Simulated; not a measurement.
# C4H6BNO: results and run times by method

C4H6BNO (SMILES Bc1cnc(C)o1) has 13 atoms, and is taken here as neutral and with spin multiplicity 1. A run at the CCSD(T)/def2-SVP level (128 basis functions) finished in 35 s, on 2 threads of an Arm Neoverse V2. Every run below took under a minute.

Neighbour distances include: C–O 1.34 to 1.40 Å, C–N 1.31 to 1.37 Å, C–C 1.38 to 1.48 Å, B–C 1.51 Å. Single points, run with an electronic-structure code. Each run used 2 threads of an Arm Neoverse V2.
- PBE0 (def2-SVPD, 191 functions; also forces): 8.1 s; energy −310.27024 hartree, HOMO–LUMO gap 5.42 eV, dipole 1.51 D
- MP2 (def2-TZVPP, 301 functions; 7 frozen orbitals): 15 s; energy −310.22673 hartree, correlation energy −1.16441 hartree
- CCSD(T) (def2-SVP, 128 functions; 7 frozen orbitals): 35 s; energy −309.74264 hartree, correlation energy −1.03223 hartree

No ratio to PBE0/def2-SVPD is drawn for MP2/def2-TZVPP or CCSD(T)/def2-SVP, since the runs differ in settings.

Another geometry was used too. Neighbour distances include: C–O 1.33 to 1.38 Å, C–N 1.31 to 1.35 Å, C–C 1.38 to 1.48 Å, B–C 1.52 Å. Single point, computed with an electronic-structure code. Settings: def2-SVP (128 functions); no search from other starts. r²SCAN-D4 took 3.3 s on 2 threads of an Arm Neoverse V2. Result: energy −310.43465 hartree, HOMO–LUMO gap 3.98 eV.

The CCSD(T)/def2-SVP run was launched with `dft run input.yaml --threads 2 --pin off --max-ram 5220MiB --events-out events.jsonl --progress --plain --runs-dir runs`.

Each time is the wall time of a single run on a host shared with other jobs, which makes it rough. The times of the program are those of a development build of December 2026. Unless noted, its times include a search for a lower state from other starts. The results hold for the settings shown, and need not be converged.
